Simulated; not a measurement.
# What PBE and PBE0 cost for C2Zr2

C2Zr2 has 4 atoms, and is taken here with a charge of −1 and with spin multiplicity 2. A run at the PBE0-D4/def2-TZVPD level (154 basis functions) needed 12 s, on 4 threads of an Arm Neoverse V1, building on an earlier run. Every run below took under a minute.

Neighbour distances: Zr–Zr 2.51 Å, Zr–C 2.09 to 2.16 Å, C–C 1.30 Å. Single points, computed with an electronic-structure code. Settings: def2-TZVPD (154 functions); unrestricted; no search from other starts; core potential; started from an earlier run. Each one ran with 4 threads of an Arm Neoverse V1.

| Method | Energy (hartree) | Wall time |
| --- | --- | --- |
| PBE-D4 | −170.13242 | 10 s |
| r²SCAN-D4 | −170.17995 | 26 s |
| PBE0-D4 | −170.05883 | 12 s |

No ratio to PBE-D4 is drawn for r²SCAN-D4 or PBE0-D4, because of a start from an earlier run. The highest filled level lies above zero in at least one run, where the extra charge is then held only by the finite basis. ⟨S²⟩ of the unrestricted determinant reaches 1.31, against 0.75 for a pure spin state.

The PBE0-D4 run was launched with `dft run in.yaml --threads 4 --pin off --events-out ev --progress --plain --max-ram 3916MiB`.

Each time is the wall time of a single run on a host shared with other jobs, which makes it rough. The times of the program are those of a development build of December 2026. Results belong to these settings; their convergence is not shown here.
